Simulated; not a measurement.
# MgSi2H5: results and run times by method

MgSi2H5 has 8 atoms, and is taken here with a charge of +1 and with spin multiplicity 1. A run at the CCSD(T)/def2-TZVPP level (186 basis functions) took 57 s, on 2 threads of an Intel Xeon Platinum 8259CL (Cascade Lake). Every run below took under a minute.

Neighbour distances: Si–Si 2.47 Å, Mg–Si 2.51 to 2.62 Å, Si–H 1.48 to 1.60 Å, Mg–H 1.96 to 2.07 Å. Single points, computed with an electronic-structure code. Settings: def2-TZVPP (186 functions). Each run used 2 threads of an Intel Xeon Platinum 8259CL (Cascade Lake).

| Method | Energy (hartree) | Correlation energy (hartree) | HOMO–LUMO gap (eV) | Wall time | Notes |
| --- | --- | --- | --- | --- | --- |
| PBE-D4 | −781.36798 | – | – | 3.6 s |  |
| r²SCAN-D4 | −781.71127 | – | – | 7.0 s |  |
| B3LYP-D4 | −781.86446 | – | – | 5.5 s |  |
| PBE0-D4 | −781.44372 | – | 3.40 | 5.5 s |  |
| ωB97M-V | −781.71932 | – | – | 16 s |  |
| CCSD(T) | −780.63113 | −0.51459 | – | 57 s | 11 frozen orbitals |

At the same numerical settings on the same kind of machine, r²SCAN-D4 took about 1.9 times as long as PBE-D4, ωB97M-V about 4.3 times and CCSD(T) about 16 times.

The CCSD(T) run was launched with `dft run in.yaml --threads 2 --pin off --events-out ev --progress --plain --max-ram 4352MiB`.

Times are wall-clock times, each measured once on a shared host, where other jobs can slow it. The program was a development build of December 2026, and later builds may differ in speed. Unless noted, its times include a search for a lower state from other starts. The results hold for the settings shown, and need not be converged.
